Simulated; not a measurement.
What HF and r²SCAN cost for AlSnSi2H6

AlSnSi2H6 has 10 atoms, and is taken here with a charge of +1 and with spin multiplicity 1. A run at the r²SCAN-D4/def2-SVP level (110 basis functions) needed 2.2 s, on 2 threads of an Intel Xeon 6975P-C (Granite Rapids). Every run below took under ten seconds.

Neighbour distances include: Sn–Si 2.67 Å, Al–Sn 3.03 Å, Si–Si 2.29 Å, Si–H 1.48 Å. Single points, run with an electronic-structure code. Each run used 2 threads of an Intel Xeon 6975P-C (Granite Rapids).

Method     Basis                     Energy (hartree)  HOMO–LUMO gap (eV)  Wall time  Notes
r²SCAN-D4  def2-SVP (110 functions)  −1038.69401       1.37                2.2 s      no search from other starts; core potential
HF         STO-3G (60 functions)     −6776.67366       –                   0.97 s

No ratio is drawn from the two times, since the runs differ in settings.

The r²SCAN-D4/def2-SVP run was launched with:
    dft run input.yaml --threads 2 --pin off --max-ram 4350MiB --events-out events.jsonl --progress --plain --runs-dir runs

Each time is the wall time of a single run on a host shared with other jobs, which makes it rough. The program was a development build of December 2026, and later builds may differ in speed. Unless noted, its times include a search for a lower state from other starts. The results hold for the settings shown, and need not be converged.
